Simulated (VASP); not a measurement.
# Timings for TiAg2SiO5: PBE and r²SCAN

The system is a crystal of composition TiAg2SiO5. A run at the r²SCAN level (18 atoms, 3×3×4 k mesh) took 11 min in VASP, with 1 MPI rank on an Intel Xeon Platinum 8488C (Sapphire Rapids).

Cell: 18 atoms, space group P4/nmm, edges of 6.559, 6.559 and 5.528 Å, angles of 90°, 13.21 Å³ per atom. Single points with forces, stress and field gradients, computed with VASP 6.6.1. Settings: plane waves to 520 eV with PAW (Ag, O, Si, Ti_sv); a 3×3×4 k mesh.

| Method | Gap (eV) | Pressure (GPa) | Largest force (eV/Å) | Wall time | Hardware | Notes |
| --- | --- | --- | --- | --- | --- | --- |
| PBE+SOC | – | −0.4 | 0.129 | 10 min | 4 MPI ranks, Intel Xeon Platinum 8375C (Ice Lake) | noncollinear spin; also populations |
| r²SCAN | 1.75 | −4.9 | 0.220 | 11 min | 1 MPI rank, Intel Xeon Platinum 8488C (Sapphire Rapids) | no spin polarisation |

No cost ratio is given, since the runs differ in hardware and settings. The time of r²SCAN includes a first step with PBE, which took 3.1 min.

Each step of the r²SCAN run was launched with `mpirun -np 1 vasp_std > vasp.out`.

Times are wall-clock times, each measured once on a shared host, where other jobs can slow it. Gaps are read on the k mesh, which can miss the band edges. The results hold for the settings shown, and need not be converged.
